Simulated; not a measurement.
# What HF and r²SCAN cost for CH3BN

CH3BN (SMILES [BH2-]1[CH+][N]1) has 6 atoms, and is taken here as neutral and with spin multiplicity 2. A run at the r²SCAN-D4/def2-SVP level (57 basis functions) finished in 1.1 s, on 1 thread of an Intel Xeon 6975P-C (Granite Rapids). Every run below took under ten seconds.

Neighbour distances include: C–N 1.21 Å, B–N 1.56 Å, B–C 1.69 Å, C–H 1.07 Å. Single points, computed with an electronic-structure code. Settings: unrestricted. Each run used 1 thread of an Intel Xeon 6975P-C (Granite Rapids).
- r²SCAN-D4 (def2-SVP, 57 functions; no search from other starts): 1.1 s; energy −119.24521 hartree
- HF (STO-3G, 18 functions): 0.10 s; energy −117.14785 hartree

No cost ratio is given, since the runs differ in settings.

The r²SCAN-D4/def2-SVP run was launched with `dft run input.yaml --threads 1 --pin off --max-ram 2610MiB --events-out events.jsonl --progress --plain --runs-dir runs`.

Each time is the wall time of a single run on a host shared with other jobs, which makes it rough. The program was a development build of December 2026, and later builds may differ in speed. Unless noted, its times include a search for a lower state from other starts. Results belong to these settings; their convergence is not shown here.
